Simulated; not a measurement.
# The cost of calculations on CH2AlFSi

CH2AlFSi (SMILES [F][Al][CH][SiH]) has 6 atoms, and is taken here as neutral and with spin multiplicity 3, which need not be its ground state. A run at the r²SCAN-D4/def2-SVP level (74 basis functions) finished in 5.4 s, on 1 thread of an Arm Neoverse V1. Every run below took under ten seconds.

Neighbour distances include: Al–F 1.68 Å, Si–C 1.80 Å, Al–C 1.99 Å, Si–H 1.48 Å. Single points, run with an electronic-structure code. Settings: unrestricted. Each run used 1 thread of an Arm Neoverse V1.
- r²SCAN-D4 (def2-SVP, 74 functions; no search from other starts): 5.4 s; energy −670.61429 hartree
- HF (STO-3G, 30 functions): 0.34 s; energy −661.08352 hartree

No cost ratio is given, since the runs differ in settings. ⟨S²⟩ of the unrestricted determinant reaches 2.30, against 2.00 for a pure spin state.

The r²SCAN-D4/def2-SVP run was launched with `dft run input.yaml --threads 1 --pin off --max-ram 2610MiB --events-out events.jsonl --progress --plain --runs-dir runs`.

Times are wall-clock times, each measured once on a shared host, where other jobs can slow it. The program was a development build of December 2026, and later builds may differ in speed. Unless noted, its times include a search for a lower state from other starts. Results belong to these settings; their convergence is not shown here.
